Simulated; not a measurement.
# C6H7NS at 3 levels of theory: results, times and hardware

C6H7NS (SMILES Cc1ccncc1S) has 15 atoms, and is taken here as neutral and with spin multiplicity 1. A run at the CCSD(T)/def2-SVP level (151 basis functions) took 99 s, on 2 threads of an Arm Neoverse V1. Every run below took under five minutes.

Neighbour distances include: C–S 1.76 Å, C–N 1.32 to 1.33 Å, C–C 1.39 to 1.50 Å, S–H 1.35 Å. Single points, run with an electronic-structure code. Each run used 2 threads of an Arm Neoverse V1.

| Method | Basis | Energy (hartree) | Correlation energy (hartree) | Wall time | Notes |
| --- | --- | --- | --- | --- | --- |
| MP2 | def2-TZVPP (357 functions) | −684.70838 | −1.33566 | 32 s | 12 frozen orbitals |
| CCSD(T) | def2-SVP (151 functions) | −684.10751 | −1.18702 | 99 s | 12 frozen orbitals |

No ratio is drawn from the two times, since the runs differ in settings.

Another geometry was used too. Neighbour distances include: C–S 1.77 Å, C–N 1.32 Å, C–C 1.39 to 1.49 Å, S–H 1.33 Å. Single point, run with an electronic-structure code. Settings: def2-SVP (151 functions); no search from other starts. r²SCAN-D4 took 5.7 s on 2 threads of an Arm Neoverse V1. Result: energy −685.26816 hartree, HOMO–LUMO gap 4.36 eV.

The CCSD(T)/def2-SVP run was launched with `dft run input.yaml --threads 2 --pin off --max-ram 5220MiB --events-out events.jsonl --progress --plain --runs-dir runs`.

Times are wall-clock times, each measured once on a shared host, where other jobs can slow it. The times of the program are those of a development build of December 2026. Unless noted, its times include a search for a lower state from other starts. Results belong to these settings; their convergence is not shown here.
